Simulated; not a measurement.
# LiSr8Zr8O24 at 2 levels of theory: results, times and hardware

The system is a supercell of composition LiSr8Zr8O24 with a charge of +1 per cell. A run at the HSE06 level (41 atoms, 1×1×1 shifted k mesh) took 82 s, on 7 threads of an Arm Neoverse V2. Every run below took under five minutes.

Cell: 41 atoms, edges of 8.260 Å, angles of 90°, 13.75 Å³ per atom. Single point with forces, populations and analysis of states, run with an electronic-structure code. Settings: plane waves to 420 eV with PAW; a 1×1×1 shifted k mesh; no spin polarisation; symmetry off. HSE06 took 82 s on 7 threads of an Arm Neoverse V2. Result: gap 5.87 eV, largest force 0.111 eV/Å.

Starting cell: 41 atoms, edges of 8.260 Å, angles of 90°, 13.75 Å³ per atom. Its atoms' positions may differ from those above. Relaxation of the atoms, computed with an electronic-structure code. Further output: populations. Settings: plane waves to 420 eV with PAW; a 1×1×1 shifted k mesh; no spin polarisation; symmetry off. PBEsol took 39 s on 7 threads of an Arm Neoverse V2. Result: gap 4.22 eV.

The HSE06 run was launched with `dft run in.yaml --threads 7 --pin off --max-ram 13300MiB --runs-dir r --events-out ev --progress --plain`.

Each time is the wall time of a single run on a host shared with other jobs, which makes it rough. The times of the program are those of a development build of December 2026. Gaps lie between the cell's highest filled and lowest empty level on the k mesh. The 1×1×1 mesh is coarse, and a denser one would cost more. Results belong to these settings; their convergence is not shown here.
